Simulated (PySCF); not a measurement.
# The cost of calculations on EuH4O2

EuH4O2 has 7 atoms, and is taken here with a charge of +2 and with spin multiplicity 1. A run at the CAM-B3LYP level (79 basis functions) took 3.4 s in PySCF, on 2 threads of an Arm Neoverse V2, building on an earlier run.

Neighbour distances: Eu–O 2.48 Å, O–H 0.97 Å. Single points with forces, run with PySCF 2.14.0. Settings: Eu lcecp-0-SVP with ECP53, O def2-SVP, H def2-SVP (79 functions); density fitting; 7 f electrons in the core, outside the multiplicity; started from an earlier run. Hardware for each run: 2 threads of an Arm Neoverse V2.

| Method | Energy (hartree) | HOMO–LUMO gap (eV) | Wall time |
| --- | --- | --- | --- |
| BP86 | −181.66066 | 6.33 | 2.9 s |
| CAM-B3LYP | −181.52875 | 10.75 | 3.4 s |

No cost ratio is given, because of a start from an earlier run.

The CAM-B3LYP run was launched with `OMP_NUM_THREADS=2 python run.py`.

Each time is the wall time of a single run on a shared host, where other jobs can slow it. Results belong to these settings; their convergence is not shown here.
